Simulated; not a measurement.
# SnGeSiH8: results and run times by method

SnGeSiH8 (SMILES [GeH3][SiH2][SnH3]) has 11 atoms, and is taken here as neutral and with spin multiplicity 1. A run at the CCSD(T)/def2-SVP level (116 basis functions) took 8.7 s, on 2 threads of an Intel Xeon 6975P-C (Granite Rapids). Every run below took under ten seconds.

Neighbour distances include: Sn–Si 2.59 Å, Ge–Si 2.39 Å, Sn–H 1.73 Å, Ge–H 1.55 Å. Single points, computed with an electronic-structure code. Settings: core potential. Hardware for each run: 2 threads of an Intel Xeon 6975P-C (Granite Rapids).
- MP2 (def2-TZVPP, 252 functions; 18 frozen orbitals): 4.5 s; energy −2583.02905 hartree, correlation energy −0.73258 hartree
- CCSD(T) (def2-SVP, 116 functions; 18 frozen orbitals): 8.7 s; energy −2582.45025 hartree, correlation energy −0.53000 hartree

No cost ratio is given, since the runs differ in settings.

Another geometry was used too. Neighbour distances include: Sn–Si 2.53 Å, Ge–Si 2.33 Å, Sn–H 1.67 Å, Ge–H 1.50 Å. Single point, computed with an electronic-structure code. Settings: def2-SVP (116 functions); no search from other starts; core potential. r²SCAN-D4 took 1.2 s on 2 threads of an Intel Xeon 6975P-C (Granite Rapids). Result: energy −2585.25728 hartree, HOMO–LUMO gap 6.47 eV.

The CCSD(T)/def2-SVP run was launched with `dft run input.yaml --threads 2 --pin off --max-ram 4350MiB --events-out events.jsonl --progress --plain --runs-dir runs`.

Each time is the wall time of a single run on a host shared with other jobs, which makes it rough. The program was a development build of December 2026, and later builds may differ in speed. Unless noted, its times include a search for a lower state from other starts. The results hold for the settings shown, and need not be converged.
